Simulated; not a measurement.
# C2H8KNSn at 2 levels of theory: results, times and hardware

C2H8KNSn has 13 atoms, and is taken here as neutral and with spin multiplicity 1. A run at the r²SCAN-D4/def2-SVP level (132 basis functions) needed 3.6 s, on 2 threads of an Arm Neoverse V2. Every run below took under ten seconds.

Neighbour distances include: K–Sn 3.19 Å, K–C 3.15 Å, C–N 1.37 Å, C–C 1.33 Å. Single points, computed with an electronic-structure code. Each one ran with 2 threads of an Arm Neoverse V2.
- r²SCAN-D4 (def2-SVP, 132 functions; no search from other starts; core potential): 3.6 s; energy −949.73892 hartree
- HF (STO-3G, 63 functions): 0.65 s; energy −6689.41213 hartree

No ratio is drawn from the two times, since the runs differ in settings.

The r²SCAN-D4/def2-SVP run was launched with `dft run input.yaml --threads 2 --pin off --max-ram 4350MiB --events-out events.jsonl --progress --plain --runs-dir runs`.

Times are wall-clock times, each measured once on a host shared with other jobs, which makes it rough. The program was a development build of December 2026, and later builds may differ in speed. Unless noted, its times include a search for a lower state from other starts. Results belong to these settings; their convergence is not shown here.
